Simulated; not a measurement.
# CH7GeOSi: results and run times by method

CH7GeOSi has 11 atoms, and is taken here with a charge of +1 and with spin multiplicity 1. A run at the CCSD(T)/def2-SVP level (113 basis functions) needed 15 s, on 2 threads of an Intel Xeon Platinum 8259CL (Cascade Lake). Every run below took under a minute.

Neighbour distances include: Ge–Si 2.83 Å, Ge–O 1.99 Å, Ge–C 1.96 Å, Si–O 1.81 Å. Single points, computed with an electronic-structure code. Each run used 2 threads of an Intel Xeon Platinum 8259CL (Cascade Lake).

| Method | Basis | Energy (hartree) | Correlation energy (hartree) | HOMO–LUMO gap (eV) | Wall time | Notes |
| --- | --- | --- | --- | --- | --- | --- |
| PBE0 | def2-TZVPD (237 functions) | −2483.36230 | – | 7.45 | 13 s | also forces |
| MP2 | def2-TZVPP (250 functions) | −2481.75733 | −0.77599 | – | 12 s | 16 frozen orbitals |
| CCSD(T) | def2-SVP (113 functions) | −2481.17495 | −0.70143 | – | 15 s | 16 frozen orbitals |

No ratio to PBE0/def2-TZVPD is drawn for MP2/def2-TZVPP or CCSD(T)/def2-SVP, since the runs differ in settings.

The CCSD(T)/def2-SVP run was launched with `dft run input.yaml --threads 2 --pin off --max-ram 4350MiB --events-out events.jsonl --progress --plain --runs-dir runs`.

Each time is the wall time of a single run on a shared host, where other jobs can slow it. The program was a development build of December 2026, and later builds may differ in speed. Unless noted, its times include a search for a lower state from other starts. The results hold for the settings shown, and need not be converged.
